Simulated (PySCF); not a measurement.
# Timings for C5H6F3PS: KT3 and PBE0

C5H6F3PS (SMILES CCC1=CP1(=S)C(F)(F)F) has 16 atoms, and is taken here as neutral and with spin multiplicity 1. An NMR calculation at the PBE0/pcSseg-1 level (214 basis functions) needed 40 s in PySCF, on 1 thread of an Arm Neoverse V2.

Neighbour distances include: P–S 1.92 Å, C–P 1.76 to 1.89 Å, C–F 1.33 to 1.34 Å, C–C 1.34 to 1.52 Å. NMR calculations, computed with PySCF 2.14.0 (with in-house routines). Settings: pcSseg-1 (214 functions); density fitting. Hardware for each run: 1 thread of an Arm Neoverse V2.

| Method | Mean C shielding (ppm) | Mean H shielding (ppm) | HOMO–LUMO gap (eV) | Wall time | Notes |
| --- | --- | --- | --- | --- | --- |
| KT3 | 92.1 | 28.49 | 3.80 | 45 s |  |
| PBE0 | 89.6 | 28.27 | 6.21 | 40 s | continuum solvent, dichloromethane |

No ratio is drawn from the two times, since the runs differ in settings.

Times are wall-clock times, each measured once on a shared host, where other jobs can slow it. The results hold for the settings shown, and need not be converged.
